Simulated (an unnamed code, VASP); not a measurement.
# The cost of calculations on AuAsI6

The system is a crystal of composition AuAsI6. A relaxation of cell and atoms at the r²SCAN+rVV10 level (8 atoms, 4×4×4 k mesh) took 59 min in VASP, with 1 MPI rank on an AMD EPYC (Zen 5).

Starting cell: 8 atoms, space group R-3m, edges of 7.897 Å, angles of 111.5°, 43.40 Å³ per atom. Relaxation of cell and atoms, computed with VASP 6.6.1. Settings: plane waves to 600 eV with PAW (As, Au, I); a 4×4×4 k mesh; no spin polarisation. r²SCAN+rVV10 took 59 min with 1 MPI rank on an AMD EPYC (Zen 5). Result: relaxed volume 44.27 Å³/atom, no gap.

The time of r²SCAN+rVV10 includes a first step with PBE, which took 2.1 min.

Starting cell: 8 atoms, space group R-3m, edges of 7.159 Å, angles of 97.9°, 44.42 Å³ per atom. Relaxation of cell and atoms, computed with the unnamed code. Settings: plane waves to 420 eV with PAW; a 4×4×4 k mesh; no spin polarisation; PBEsol. Result: relaxed volume 43.43 Å³/atom, no gap.

Each step of the r²SCAN+rVV10 run was launched with `mpirun -np 1 vasp_std > vasp.out`.

Each time is the wall time of a single run on a host shared with other jobs, which makes it rough. The results hold for the settings shown, and need not be converged.
